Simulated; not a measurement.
# The cost of calculations on C4H6ClGa

C4H6ClGa has 12 atoms, and is taken here as neutral and with spin multiplicity 1. A run at the CCSD(T)/def2-SVP level (136 basis functions) finished in 29 s, on 2 threads of an Intel Xeon Platinum 8259CL (Cascade Lake). Every run below took under a minute.

Neighbour distances include: Ga–Cl 2.75 Å, Ga–C 1.97 to 2.02 Å, C–Cl 1.89 Å, C–C 1.22 to 1.43 Å. Single points, run with an electronic-structure code. Each run used 2 threads of an Intel Xeon Platinum 8259CL (Cascade Lake).
- MP2 (def2-TZVPP, 298 functions; 18 frozen orbitals): 14 s; energy −2538.77186 hartree, correlation energy −1.06944 hartree
- CCSD(T) (def2-SVP, 136 functions; 18 frozen orbitals): 29 s; energy −2538.08132 hartree, correlation energy −0.95740 hartree

No ratio is drawn from the two times, since the runs differ in settings.

Another geometry was used too. Neighbour distances include: Ga–Cl 2.36 Å, Ga–C 2.02 to 2.05 Å, C–Cl 1.88 Å, C–C 1.20 to 1.42 Å. Single point, computed with an electronic-structure code. Settings: def2-SVP (136 functions); no search from other starts. r²SCAN-D4 took 2.9 s on 2 threads of an Intel Xeon Platinum 8259CL (Cascade Lake). Result: energy −2540.36320 hartree, HOMO–LUMO gap 4.40 eV.

The CCSD(T)/def2-SVP run was launched with `dft run input.yaml --threads 2 --pin off --max-ram 5220MiB --events-out events.jsonl --progress --plain --runs-dir runs`.

Times are wall-clock times, each measured once on a shared host, where other jobs can slow it. The program was a development build of December 2026, and later builds may differ in speed. Unless noted, its times include a search for a lower state from other starts. The results hold for the settings shown, and need not be converged.
